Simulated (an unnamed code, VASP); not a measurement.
# Timings for CdCP2: PBE, HSE06 and more

The system is a crystal of composition CdCP2. A run at the HSE06 level (4 atoms, 9×9×2 k mesh) needed 92 s in the unnamed code, on 2 threads of an Arm Neoverse N1.

Cell: 4 atoms, space group P3m1, edges of 2.878, 2.878 and 8.924 Å, angles of 90°, 90° and 120°, 16.00 Å³ per atom. Single points with forces and stress, computed with the unnamed code. Settings: no spin polarisation.

| Method | Basis | k mesh | Gap (eV) | Pressure (GPa) | Largest force (eV/Å) | Wall time | Hardware | Notes |
| --- | --- | --- | --- | --- | --- | --- | --- | --- |
| PBE | PAW, 420 eV | 9×9×2 | none | 1.8 | 0.350 | 2.4 s | 4 threads, Arm Neoverse N1 |  |
| r²SCAN | PAW, 500 eV | 12×12×4 | none | 0.0 | 0.000 | 26 s | 2 threads, Arm Neoverse N1 | also bands on a path |
| HSE06 | PAW, 420 eV | 9×9×2 | none | −0.8 | 0.174 | 92 s | 2 threads, Arm Neoverse N1 |  |

No ratio to PBE is drawn for r²SCAN or HSE06, since the runs differ in hardware or settings.

Starting cell: 4 atoms, space group P3m1, edges of 2.891, 2.891 and 9.035 Å, angles of 90°, 90° and 120°, 16.35 Å³ per atom. Relaxation of cell and atoms, computed with VASP 6.6.1. Settings: plane waves to 660 eV with PAW (C, Cd, P); a 12×12×4 k mesh; no spin polarisation; r²SCAN. Result: relaxed volume 15.99 Å³/atom, no gap.

r²SCAN includes a first relaxation with PBE.

The HSE06 run was launched with `dft run input.yaml --threads 2 --pin off --max-ram 2211MiB --backend cpu --events-out ev --progress --plain --runs-dir out`.

Times are wall-clock times, each measured once on a shared host, where other jobs can slow it. The times of the unnamed code are those of a development build of December 2026. Results belong to these settings; their convergence is not shown here.
